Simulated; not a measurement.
# C3H6FI: results and run times by method

C3H6FI (SMILES CC(I)CF) has 11 atoms, and is taken here as neutral and with spin multiplicity 1. A run at the CCSD(T)/def2-TZVPP level (258 basis functions) needed 5.7 min, on 4 threads of an Arm Neoverse V2. Every run below took under ten minutes.

Neighbour distances: C–I 2.16 Å, C–F 1.38 Å, C–C 1.51 Å, C–H 1.09 to 1.10 Å. Single points, computed with an electronic-structure code. Settings: core potential. Hardware for each run: 4 threads of an Arm Neoverse V2.

| Method | Basis | Energy (hartree) | Correlation energy (hartree) | HOMO–LUMO gap (eV) | Dipole (D) | Wall time | Notes |
| --- | --- | --- | --- | --- | --- | --- | --- |
| PBE-D4 | def2-TZVPP (258 functions) | −515.30556 | – | 4.34 | 2.54 | 2.7 s | also forces |
| r²SCAN-D4 | def2-TZVPP (258 functions) | −515.57253 | – | 4.81 | 2.69 | 5.5 s | also forces |
| PBE0-D4 | def2-TZVPP (258 functions) | −515.34955 | – | 6.41 | – | 3.1 s |  |
| ωB97M-V | def2-TZVPP (258 functions) | −515.46157 | – | 10.55 | 2.62 | 13 s | also forces |
| ωB97X-V | def2-TZVPP (258 functions) | −515.49233 | – | 10.82 | – | 8.0 s |  |
| B2PLYP | def2-TZVPP (258 functions) | −515.23632 | – | – | – | 7.0 s | 8 frozen orbitals |
| MP2 | def2-QZVPP (490 functions) | −514.79008 | −1.49879 | – | – | 26 s | 8 frozen orbitals |
| CCSD(T) | def2-TZVPP (258 functions) | −514.59189 | −1.31158 | – | – | 5.7 min | 8 frozen orbitals |

On like hardware and at like settings, r²SCAN-D4/def2-TZVPP took about 2.1 times as long as PBE-D4/def2-TZVPP, and ωB97M-V/def2-TZVPP about 4.7 times. No ratio to PBE-D4/def2-TZVPP is drawn for the other higher levels, since the runs differ in settings.

The CCSD(T)/def2-TZVPP run was launched with `dft run in.yaml --threads 4 --pin off --events-out ev --progress --plain --max-ram 10444MiB`.

Times are wall-clock times, each measured once on a host shared with other jobs, which makes it rough. The program was a development build of December 2026, and later builds may differ in speed. Unless noted, its times include a search for a lower state from other starts. The results hold for the settings shown, and need not be converged.
